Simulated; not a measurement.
CH3B2 at 6 levels of theory: results, times and hardware

CH3B2 has 6 atoms, and is taken here as neutral and with spin multiplicity 2. A run at the CCSD(T)/def2-TZVPP level (135 basis functions) needed 25 s, on 2 threads of an Arm Neoverse V2. Every run below took under a minute.

Neighbour distances: B–C 1.37 Å, B–B 1.61 Å, C–H 1.07 Å, B–H 1.20 Å. Single points, computed with an electronic-structure code. Settings: def2-TZVPP (135 functions); unrestricted. Hardware for each run: 2 threads of an Arm Neoverse V2.

Method     Energy (hartree)  Correlation energy (hartree)  Wall time  Notes
PBE-D4     −89.34139         –                             2.6 s
r²SCAN-D4  −89.42388         –                             6.0 s
B3LYP-D4   −89.50488         –                             2.8 s
PBE0-D4    −89.35765         –                             2.8 s
ωB97M-V    −89.43178         –                             14 s
CCSD(T)    −89.24889         −0.36367                      25 s       3 frozen orbitals

No ratio to PBE-D4 is drawn for the higher levels, because of different settings or searches for a lower state. ⟨S²⟩ of the unrestricted determinant reaches 1.03, against 0.75 for a pure spin state. The T1 diagnostic reaches 0.050, so coupled cluster is less dependable here than usual.

The CCSD(T) run was launched with:
    dft run in.yaml --threads 2 --pin off --events-out ev --progress --plain --max-ram 4352MiB

Each time is the wall time of a single run on a host shared with other jobs, which makes it rough. The times of the program are those of a development build of December 2026. Unless noted, its times include a search for a lower state from other starts. The results hold for the settings shown, and need not be converged.
